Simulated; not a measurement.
# What PBE and revPBE0 cost for CH3Br3Hf

CH3Br3Hf has 8 atoms, and is taken here with a charge of +1 and with spin multiplicity 2. A run at the revPBE0-D3(BJ)-ATM/def2-mTZVP level (172 basis functions) finished in 60 s, on 4 threads of an Arm Neoverse V2. Every run below took under five minutes.

Neighbour distances: Hf–Br 2.48 Å, Hf–C 2.17 Å, C–H 1.10 Å. Single point with forces, run with an electronic-structure code. Settings: def2-mTZVP (172 functions); unrestricted; core potential. revPBE0-D3(BJ)-ATM took 60 s on 4 threads of an Arm Neoverse V2. Result: energy −7809.73868 hartree.

Another geometry was used too. Neighbour distances: Hf–Br 2.50 Å, Hf–C 2.18 Å, C–H 1.11 Å. Single point with forces, run with an electronic-structure code. Settings: def2-SVP (157 functions); unrestricted; core potential. PBE-D4 took 99 s on 1 thread of an Arm Neoverse V2. Result: energy −7808.11784 hartree.

The revPBE0-D3(BJ)-ATM/def2-mTZVP run was launched with `dft run in.yaml --threads 4 --pin off --events-out ev --progress --plain --max-ram 10444MiB`.

Times are wall-clock times, each measured once on a host shared with other jobs, which makes it rough. The program was a development build of December 2026, and later builds may differ in speed. Unless noted, its times include a search for a lower state from other starts. Results belong to these settings; their convergence is not shown here.
